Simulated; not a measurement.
What PBE and CCSD(T) cost for Si4H10O4

Si4H10O4 has 18 atoms, and is taken here as neutral and with spin multiplicity 1. A run at the CCSD(T)/def2-TZVPP level (432 basis functions) finished in 41 s, on one NVIDIA H100 GPU and 4 threads of an AMD EPYC 7R13 (Zen 3). Every run below took under a minute.

Neighbour distances: Si–O 1.62 to 1.64 Å, Si–H 1.48 to 1.49 Å, O–H 0.96 Å. The geometry need not be a minimum. Single points, run with an electronic-structure code. Each one ran with one NVIDIA H100 GPU and 4 threads of an AMD EPYC 7R13 (Zen 3).

Method     Basis                       Energy (hartree)  Correlation energy (hartree)  HOMO–LUMO gap (eV)  Wall time  Notes
BLYP-D4    def2-TZVPP (432 functions)  −1465.35474       –                             –                   6.0 s
PBE-D4     def2-TZVPP (432 functions)  −1464.45831       –                             –                   4.3 s
B97M-V     def2-TZVPP (432 functions)  −1465.01158       –                             –                   5.5 s
r²SCAN-D4  def2-TZVPP (432 functions)  −1465.14968       –                             –                   2.8 s
B3LYP-D4   def2-TZVPP (432 functions)  −1465.51826       –                             –                   3.6 s
PBE0-D4    def2-TZVPP (432 functions)  −1464.58690       –                             8.51                4.3 s
ωB97M-V    def2-TZVPP (432 functions)  −1465.21926       –                             –                   12 s
PBE-QIDH   def2-TZVPP (432 functions)  −1464.21120       –                             –                   5.0 s      24 frozen orbitals
MP2        def2-QZVPP (808 functions)  −1463.15967       −1.53367                      –                   12 s       24 frozen orbitals
RPA@PBE    def2-TZVPP (432 functions)  −1463.80468       −2.35014                      –                   5.5 s      24 frozen orbitals
CCSD(T)    def2-TZVPP (432 functions)  −1463.10924       −1.53749                      –                   41 s       24 frozen orbitals

No ratio to PBE-D4/def2-TZVPP is drawn for the higher levels, because of different settings or a GPU on a shared host.

The CCSD(T)/def2-TZVPP run was launched with:
    dft run in.yaml --threads 4 --pin off --events-out ev --progress --plain --max-ram 66560MiB --backend cuda --devices 0, --max-vram 37GiB

Times are wall-clock times, each measured once on a shared host, where other jobs can slow it. Other jobs may have used the GPU too. The times of the program are those of a development build of December 2026. Unless noted, its times include a search for a lower state from other starts. The results hold for the settings shown, and need not be converged.
